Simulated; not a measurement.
# How long does r²SCAN take for Ru2Ir?

The system is a crystal of composition Ru2Ir. A run at the r²SCAN level (6 atoms, 18×18×4 k mesh) took 76 s, on 4 threads of an Arm Neoverse V1. Every run below took under five minutes.

Cell: 6 atoms, space group P-3m1, edges of 2.730, 2.730 and 13.027 Å, angles of 90°, 90° and 120°, 14.02 Å³ per atom. Single points with forces and stress, run with an electronic-structure code. Settings: no spin polarisation. Each run used 4 threads of an Arm Neoverse V1.

| Method | Basis | k mesh | Gap (eV) | Pressure (GPa) | Largest force (eV/Å) | Wall time | Notes |
| --- | --- | --- | --- | --- | --- | --- | --- |
| PBE | PAW, 420 eV | 6×6×2 | none | 1.0 | 0.189 | 1.1 s |  |
| PBEsol | PAW, 420 eV | 18×18×4 | none | −10.8 | 0.021 | 41 s | also bands on a path, DOS, Bader charges and populations |
| r²SCAN | PAW, 500 eV | 18×18×4 | none | −6.8 | 0.035 | 76 s | also bands on a path, DOS, Bader charges, populations and fields on a grid |

No ratio to PBE is drawn for r²SCAN, since the runs differ in settings.

The r²SCAN run was launched with `dft run input.yaml --threads 4 --pin off --max-ram 8192MiB --backend cpu --events-out ev --progress --plain --runs-dir out`.

Each time is the wall time of a single run on a shared host, where other jobs can slow it. The times of the program are those of a development build of December 2026. The results hold for the settings shown, and need not be converged.
